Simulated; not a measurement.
# Timings for C2H5ClO2Si: PBE, CCSD(T) and more

C2H5ClO2Si (SMILES O=CC[SiH](O)Cl) has 11 atoms, and is taken here as neutral and with spin multiplicity 1. A run at the CCSD(T)/def2-TZVPP level (278 basis functions) finished in 5.8 min, on 4 threads of an Arm Neoverse V1. Every run below took under ten minutes.

Neighbour distances include: Si–Cl 2.06 Å, Si–O 1.63 Å, Si–C 1.87 Å, C–O 1.20 Å. Single points, run with an electronic-structure code. Hardware for each run: 4 threads of an Arm Neoverse V1.

| Method | Basis | Energy (hartree) | Correlation energy (hartree) | HOMO–LUMO gap (eV) | Dipole (D) | Wall time | Notes |
| --- | --- | --- | --- | --- | --- | --- | --- |
| PBE-D4 | def2-TZVPP (278 functions) | −978.99670 | – | 3.89 | 2.91 | 3.4 s | also forces |
| r²SCAN-D4 | def2-TZVPP (278 functions) | −979.41614 | – | 4.45 | 3.00 | 8.5 s | also forces |
| PBE0-D4 | def2-TZVPP (278 functions) | −979.06776 | – | 6.64 | – | 5.5 s |  |
| ωB97M-V | def2-TZVPP (278 functions) | −979.47004 | – | 11.28 | 2.97 | 17 s | also forces |
| ωB97X-V | def2-TZVPP (278 functions) | −979.40180 | – | 11.47 | – | 12 s |  |
| B2PLYP | def2-TZVPP (278 functions) | −979.17387 | – | – | – | 11 s | 14 frozen orbitals |
| MP2 | def2-QZVPP (518 functions) | −978.26205 | −1.18982 | – | – | 47 s | 14 frozen orbitals |
| CCSD(T) | def2-TZVPP (278 functions) | −978.22871 | −1.18908 | – | – | 5.8 min | 14 frozen orbitals |

At the same numerical settings on the same kind of machine, r²SCAN-D4/def2-TZVPP took about 2.5 times as long as PBE-D4/def2-TZVPP, and ωB97M-V/def2-TZVPP about 5.0 times. No ratio to PBE-D4/def2-TZVPP is drawn for the other higher levels, since the runs differ in settings.

The CCSD(T)/def2-TZVPP run was launched with `dft run in.yaml --threads 4 --pin off --events-out ev --progress --plain --max-ram 10444MiB`.

Times are wall-clock times, each measured once on a shared host, where other jobs can slow it. The times of the program are those of a development build of December 2026. Unless noted, its times include a search for a lower state from other starts. The results hold for the settings shown, and need not be converged.
